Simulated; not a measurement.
# Ga2PH at 11 levels of theory: results, times and hardware

Ga2PH has 4 atoms, and is taken here with a charge of +1 and with spin multiplicity 2. A run at the MRCISD+Q(9,9)/cc-pVDZ level (77 basis functions) finished in 98 s, on 1 thread of an Arm Neoverse V2. Every run below took under five minutes.

Neighbour distances: Ga–P 2.39 Å, P–H 1.43 Å. Single points, run with an electronic-structure code. Settings: cc-pVDZ (77 functions). Each one ran with 1 thread of an Arm Neoverse V2.

| Method | Energy (hartree) | Correlation energy (hartree) | Wall time | Notes |
| --- | --- | --- | --- | --- |
| PBE | −4190.60974 | – | 8.5 s | unrestricted |
| B97M-V | −4190.51425 | – | 39 s | unrestricted |
| r²SCAN | −4191.28274 | – | 38 s | unrestricted; also forces |
| HF | −4187.53091 | – | 19 s | unrestricted |
| B3LYP | −4191.46732 | – | 18 s | unrestricted |
| PBE0 | −4190.70902 | – | 22 s | unrestricted; also forces |
| r²SCAN0 | −4191.22613 | – | 24 s | unrestricted |
| B2PLYP | −4190.38174 | – | 13 s | 33 frozen orbitals; unrestricted |
| MP2 | −4187.70670 | −0.18548 | 28 s | 33 frozen orbitals; restricted open-shell; density fitting; also forces |
| RPA@PBE | −4187.85412 | −0.37227 | 13 s | 33 frozen orbitals; unrestricted |
| MRCISD+Q(9,9) | −4187.76162 | – | 98 s | frozen core; restricted open-shell |

No ratio to PBE is drawn for the higher levels, because of different settings or searches for a lower state.

The MRCISD+Q(9,9) run was launched with `dft run in.yaml --threads 1 --pin off --events-out ev --progress --plain --max-ram 2393MiB`.

Each time is the wall time of a single run on a host shared with other jobs, which makes it rough. The times of the program are those of a development build of December 2026. Unless noted, its times include a search for a lower state from other starts. Results belong to these settings; their convergence is not shown here.
